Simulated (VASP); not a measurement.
# K4TeBr2 at 2 levels of theory: results, times and hardware

The system is a crystal of composition K4TeBr2. A run at the r²SCAN level (7 atoms, 6×6×6 k mesh) needed 50 min in VASP, with 1 MPI rank on an AMD EPYC (Zen 5).

Cell: 7 atoms, space group Cmmm, edges of 9.138, 9.138 and 5.921 Å, angles of 90°, 90° and 139.8°, 45.61 Å³ per atom. Single points with forces and stress, computed with VASP 6.6.1. Settings: a 6×6×6 k mesh; no spin polarisation.

| Method | Basis | Gap (eV) | Pressure (GPa) | Largest force (eV/Å) | Wall time | Hardware | Notes |
| --- | --- | --- | --- | --- | --- | --- | --- |
| PBE | PAW (Br, K_sv, Te), 520 eV | 2.08 | 0.0 | 0.002 | 40 min | 1 MPI rank, Intel Xeon Platinum 8259CL (Cascade Lake) |  |
| r²SCAN | PAW (Br, K_sv, Te), 550 eV | 2.48 | −0.3 | 0.031 | 50 min | 1 MPI rank, AMD EPYC (Zen 5) | also fields on a grid |

No cost ratio is given, since the runs differ in hardware and settings. The time of r²SCAN includes a first step with PBE, which took 12 min.

Each step of the r²SCAN run was launched with `mpirun -np 1 vasp_std > vasp.out`.

Each time is the wall time of a single run on a shared host, where other jobs can slow it. Gaps are read on the k mesh, which can miss the band edges. Results belong to these settings; their convergence is not shown here.
